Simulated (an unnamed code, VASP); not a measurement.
Cu8SeO3: results and run times by method

The system is a crystal of composition Cu8SeO3. A relaxation of cell and atoms at the r²SCAN+U level (12 atoms, 6×6×6 k mesh) needed 93 s in the unnamed code, on 2 threads of an AMD EPYC 9R45 (Zen 5).

Starting cell: 12 atoms, space group F-43m, edges of 6.373 Å, angles of 60°, 15.25 Å³ per atom. Relaxation of cell and atoms, computed with the unnamed code. Further output: fields on a grid. Settings: plane waves to 500 eV with PAW; a 6×6×6 k mesh; no spin polarisation. r²SCAN+U (U = 4 eV on Cu) took 93 s on 2 threads of an AMD EPYC 9R45 (Zen 5). Result: relaxed volume 15.47 Å³/atom, gap 1.24 eV.

Another cell: 12 atoms, space group F-43m, edges of 6.489 Å, angles of 60°, 16.10 Å³ per atom. Single point with forces and stress, computed with VASP 6.6.1. Settings: plane waves to 600 eV with PAW (Cu, O, Se); a 6×6×6 k mesh; no spin polarisation; PBE+U (U = 4 eV on Cu). Result: gap 0.78 eV, pressure −1.8 GPa, largest force 0.184 eV/Å.

A busy host probably lengthened the run of PBE+U.

The r²SCAN+U run was launched with:
    dft run input.yaml --threads 2 --pin off --max-ram 5120MiB --backend cpu --events-out ev --progress --plain --runs-dir out

Times are wall-clock times, each measured once on a shared host, where other jobs can slow it. The unnamed code was a development build of December 2026, and later builds may differ in speed. Gaps are read on the k mesh, which can miss the band edges. Results belong to these settings; their convergence is not shown here.
